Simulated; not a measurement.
# The cost of calculations on LiSr8Hf8O24

The system is a supercell of composition LiSr8Hf8O24. A run at the HSE06 level (41 atoms, 1×1×1 shifted k mesh) took 27 s, on one NVIDIA GB300 GPU and 8 threads of an Arm Neoverse V2. Every run below took under a minute.

Cell: 41 atoms, edges of 8.211 Å, angles of 90°, 13.50 Å³ per atom. Single point with forces, populations and analysis of states, computed with an electronic-structure code. Settings: plane waves to 420 eV with PAW; a 1×1×1 shifted k mesh; spin-polarised; symmetry off. HSE06 took 27 s on one NVIDIA GB300 GPU and 8 threads of an Arm Neoverse V2. Result: gap 0.45 eV, largest force 0.170 eV/Å, net moment 1.00 μB.

At one k point in this cell, the results of HSE06 may be off.

Starting cell: 41 atoms, edges of 8.211 Å, angles of 90°, 13.50 Å³ per atom. Its atoms' positions may differ from those above. Relaxation of the atoms, run with an electronic-structure code. Further output: populations. Settings: plane waves to 420 eV with PAW; a 1×1×1 shifted k mesh; spin-polarised; symmetry off. PBEsol took 20 s on one NVIDIA GB300 GPU and 8 threads of an Arm Neoverse V2. Result: gap 0.15 eV, net moment 1.00 μB.

The HSE06 run was launched with `dft run in.yaml --threads 8 --pin off --max-ram 118750MiB --runs-dir r --events-out ev --progress --plain --backend cuda --devices 0,`.

Each time is the wall time of a single run on a shared host, where other jobs can slow it. Other jobs may have used the GPU too. The times of the program are those of a development build of December 2026. With spin, its times can include a search for a lower state. Gaps lie between the cell's highest filled and lowest empty level on the k mesh. The 1×1×1 mesh is coarse, and a denser one would cost more. The results hold for the settings shown, and need not be converged.
